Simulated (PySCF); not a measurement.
# What ωB97X and PBE0 cost for C9H18Cl2

C9H18Cl2 (SMILES CCC(C)(Cl)CC(C)(Cl)CC) has 29 atoms, and is taken here as neutral and with spin multiplicity 1. An NMR calculation at the PBE0/6-31G* level (198 basis functions) took 50 s in PySCF, on 1 thread of an Intel Xeon Platinum 8581C (Emerald Rapids). Every run below took under a minute.

Neighbour distances: C–Cl 1.81 to 1.82 Å, C–C 1.52 to 1.54 Å, C–H 1.09 Å. NMR calculation, run with PySCF 2.14.0 (with in-house routines). Settings: 6-31G* (198 functions); density fitting. PBE0 took 50 s on 1 thread of an Intel Xeon Platinum 8581C (Emerald Rapids). Result: mean C shielding 156.4 ppm, mean H shielding 30.71 ppm, HOMO–LUMO gap 8.84 eV.

The geometry is the same as above. Single point, run with PySCF 2.14.0 (with in-house routines). Settings: 6-31G* (198 functions); density fitting. ωB97X took 30 s on 1 thread of an Intel Xeon Platinum 8581C (Emerald Rapids). Result: energy −1274.08969 hartree, HOMO–LUMO gap 13.54 eV, dipole 1.87 D.

Each time is the wall time of a single run on a host shared with other jobs, which makes it rough. Results belong to these settings; their convergence is not shown here.
